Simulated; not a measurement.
# What BLYP and CCSD(T) cost for C2HFI2

C2HFI2 (SMILES FC=C(I)I) has 6 atoms, and is taken here as neutral and with spin multiplicity 1. A run at the CCSD(T)/def2-TZVPP level (207 basis functions) took 3.8 min, on 4 threads of an Arm Neoverse V1.

Neighbour distances: C–I 2.07 Å, C–F 1.33 Å, C–C 1.33 Å, C–H 1.08 Å. Single points, run with an electronic-structure code. Settings: core potential. Hardware for each run: 4 threads of an Arm Neoverse V1.

| Method | Basis | Energy (hartree) | Correlation energy (hartree) | HOMO–LUMO gap (eV) | Dipole (D) | Wall time | Notes |
| --- | --- | --- | --- | --- | --- | --- | --- |
| BLYP-D4 | def2-TZVPP (207 functions) | −771.97992 | – | 3.27 | – | 1.9 s |  |
| revPBE-D4 | def2-TZVPP (207 functions) | −772.15568 | – | 3.34 | – | 1.8 s |  |
| B97M-V | def2-TZVPP (207 functions) | −772.04152 | – | 3.80 | – | 10 s |  |
| r²SCAN-D4 | def2-TZVPP (207 functions) | −772.25324 | – | 3.67 | 0.90 | 4.9 s | also forces |
| HSE06-D4 | def2-TZVPP (207 functions) | −771.93968 | – | 4.52 | – | 3.4 s |  |
| PBE0-D4 | def2-TZVPP (207 functions) | −771.95097 | – | 5.29 | – | 3.0 s |  |
| r²SCANh-D4 | def2-TZVPP (207 functions) | −772.22185 | – | 4.40 | – | 5.5 s |  |
| B2PLYP | def2-TZVPP (207 functions) | −771.65232 | – | – | – | 6.0 s | 11 frozen orbitals |
| MP2 | def2-QZVPP (365 functions) | −771.05381 | −1.94490 | – | – | 23 s | 11 frozen orbitals |
| RPA@PBE | def2-TZVPP (207 functions) | −771.12680 | −2.08643 | – | – | 6.5 s | 11 frozen orbitals |
| CCSD(T) | def2-TZVPP (207 functions) | −770.64943 | −1.55099 | – | – | 3.8 min | 11 frozen orbitals |

On like hardware and at like settings, B2PLYP/def2-TZVPP took about 3.2 times as long as BLYP-D4/def2-TZVPP, RPA@PBE/def2-TZVPP about 3.4 times and CCSD(T)/def2-TZVPP about 120 times. No ratio to BLYP-D4/def2-TZVPP is drawn for r²SCAN-D4/def2-TZVPP or MP2/def2-QZVPP, since the runs differ in settings.

The CCSD(T)/def2-TZVPP run was launched with `dft run in.yaml --threads 4 --pin off --events-out ev --progress --plain --max-ram 10444MiB`.

Times are wall-clock times, each measured once on a shared host, where other jobs can slow it. The program was a development build of December 2026, and later builds may differ in speed. Unless noted, its times include a search for a lower state from other starts. Results belong to these settings; their convergence is not shown here.
